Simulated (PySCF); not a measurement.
# What X3LYP and PBE0 cost for C5H10O

C5H10O (SMILES C=CC(C)OC) has 16 atoms, and is taken here as neutral and with spin multiplicity 1. A TDDFT calculation at the PBE0/def2-SVPD level (203 basis functions) took 28 s in PySCF, on 1 thread of an Arm Neoverse V2. Every run below took under a minute.

Neighbour distances: C–O 1.40 to 1.42 Å, C–C 1.32 to 1.53 Å, C–H 1.08 to 1.10 Å. TDDFT calculations with polarisability, computed with PySCF 2.14.0 (with in-house routines). Settings: density fitting. Each run used 1 thread of an Arm Neoverse V2.

| Method | Basis | Lowest singlet excitation (eV) | HOMO–LUMO gap (eV) | Wall time | Notes |
| --- | --- | --- | --- | --- | --- |
| PBE0 | def2-SVPD (203 functions) | 6.22 | 7.55 | 28 s | 6 singlets and 2 triplets; also fields on a grid |
| X3LYP | pcSseg-0 (74 functions) | 6.04 | 7.20 | 10 s | 3 singlets |

No cost ratio is given, since the runs differ in settings.

Times are wall-clock times, each measured once on a shared host, where other jobs can slow it. Results belong to these settings; their convergence is not shown here.
